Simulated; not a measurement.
# What PBE and HSE06 cost for MnCl2

The system is a crystal of composition MnCl2. A run at the HSE06 level (3 atoms, 6×6×4 k mesh) took 86 s, on 2 threads of an Arm Neoverse V1, building on an earlier run. Every run below took under five minutes.

Cell: 3 atoms, space group P-3m1, edges of 3.773, 3.773 and 6.701 Å, angles of 90°, 90° and 120°, 27.54 Å³ per atom. Single points with forces, stress and populations, run with an electronic-structure code. Settings: plane waves to 420 eV with PAW. Hardware for each run: 2 threads of an Arm Neoverse V1.
- PBE+U (8×8×4 mesh; U = 3.9 eV on Mn; no spin polarisation): 5.7 s; no gap, pressure −7.5 GPa, largest force 1.278 eV/Å
- HSE06 (6×6×4 mesh; spin-polarised; started from an earlier run; also fields on a grid): 86 s; gap 4.86 eV, pressure −1.5 GPa, largest force 0.227 eV/Å, net moment 5.00 μB

No cost ratio is given, since the runs differ in settings.

The HSE06 run was launched with `dft run input.yaml --threads 2 --pin off --max-ram 2662MiB --backend cpu --events-out ev --progress --plain --runs-dir out`.

Times are wall-clock times, each measured once on a shared host, where other jobs can slow it. The times of the program are those of a development build of December 2026. With spin, its times can include a search for a lower state. Gaps are read on the k mesh, which can miss the band edges. Results belong to these settings; their convergence is not shown here.
